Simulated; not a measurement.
# C2H3NO at 11 levels of theory: results, times and hardware

C2H3NO (SMILES N=C1CO1) has 7 atoms, and is taken here as neutral and with spin multiplicity 1. A run at the CCSD(T)/def2-TZVPP level (166 basis functions) needed 32 s, on 2 threads of an Intel Xeon Platinum 8259CL (Cascade Lake). Every run below took under a minute.

Neighbour distances include: C–O 1.33 to 1.48 Å, C–N 1.24 Å, C–C 1.44 Å, N–H 1.02 Å. Single points, computed with an electronic-structure code. Each run used 2 threads of an Intel Xeon Platinum 8259CL (Cascade Lake).

| Method | Basis | Energy (hartree) | Correlation energy (hartree) | HOMO–LUMO gap (eV) | Dipole (D) | Wall time | Notes |
| --- | --- | --- | --- | --- | --- | --- | --- |
| LDA | def2-TZVPP (166 functions) | −206.31846 | – | 5.74 | – | 1.3 s |  |
| revPBE-D4 | def2-TZVPP (166 functions) | −207.96961 | – | 5.89 | – | 1.9 s |  |
| B97M-V | def2-TZVPP (166 functions) | −207.97967 | – | 6.69 | – | 7.0 s |  |
| r²SCAN-D4 | def2-TZVPP (166 functions) | −207.89772 | – | 6.42 | 3.44 | 3.6 s | also forces |
| HSE06-D4 | def2-TZVPP (166 functions) | −207.76543 | – | 7.67 | – | 2.8 s |  |
| LC-ωPBE | def2-TZVPP (166 functions) | −207.87286 | – | 13.70 | – | 2.7 s |  |
| PBE0-D4 | def2-TZVPP (166 functions) | −207.77590 | – | 8.46 | – | 2.8 s |  |
| B2PLYP | def2-TZVPP (166 functions) | −207.84887 | – | – | – | 5.5 s | 4 frozen orbitals |
| MP2 | def2-QZVPP (318 functions) | −207.61637 | −0.80449 | – | – | 17 s | 4 frozen orbitals |
| RPA@PBE | def2-TZVPP (166 functions) | −207.92851 | −1.17121 | – | – | 4.4 s | 4 frozen orbitals |
| CCSD(T) | def2-TZVPP (166 functions) | −207.60153 | −0.79905 | – | – | 32 s | 4 frozen orbitals |

On like hardware and at like settings, B2PLYP/def2-TZVPP took about 4.2 times as long as LDA/def2-TZVPP, RPA@PBE/def2-TZVPP about 3.4 times and CCSD(T)/def2-TZVPP about 25 times. No ratio to LDA/def2-TZVPP is drawn for r²SCAN-D4/def2-TZVPP or MP2/def2-QZVPP, since the runs differ in settings.

The CCSD(T)/def2-TZVPP run was launched with `dft run in.yaml --threads 2 --pin off --events-out ev --progress --plain --max-ram 4352MiB`.

Times are wall-clock times, each measured once on a host shared with other jobs, which makes it rough. The program was a development build of December 2026, and later builds may differ in speed. Unless noted, its times include a search for a lower state from other starts. The results hold for the settings shown, and need not be converged.
